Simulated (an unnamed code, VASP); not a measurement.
# The cost of calculations on InGaAs2

The system is a crystal of composition InGaAs2. A relaxation of cell and atoms at the r²SCAN+rVV10 level (4 atoms, 8×8×8 k mesh) needed 3.8 min in the unnamed code, on 2 threads of an Intel Xeon at 2.5 GHz (Skylake/Cascade Lake).

Starting cell: 4 atoms, space group R-3m, edges of 7.024 Å, angles of 31.2°, 20.58 Å³ per atom. Relaxation of cell and atoms, computed with the unnamed code. Further output: fields on a grid. Settings: plane waves to 500 eV with PAW; an 8×8×8 k mesh; no spin polarisation. r²SCAN+rVV10 took 3.8 min on 2 threads of an Intel Xeon at 2.5 GHz (Skylake/Cascade Lake). Result: relaxed volume 20.64 Å³/atom, no gap.

Another cell: 8 atoms, edges of 8.331, 14.440 and 9.309 Å, angles of 25.3°, 26.5° and 29.9°, 25.43 Å³ per atom. Single point with forces, stress and fields on a grid, computed with VASP 6.6.1. Settings: plane waves to 500 eV with PAW (As, Ga_d, In_d); a 6×2×6 k mesh; no spin polarisation; PBEsol. Result: gap 0.01 eV, pressure 0.1 GPa.

The r²SCAN+rVV10 run was launched with `dft run input.yaml --threads 2 --pin off --max-ram 2211MiB --backend cpu --events-out ev --progress --plain --runs-dir out`.

Each time is the wall time of a single run on a shared host, where other jobs can slow it. The unnamed code was a development build of December 2026, and later builds may differ in speed. Gaps are read on the k mesh, which can miss the band edges. Results belong to these settings; their convergence is not shown here.
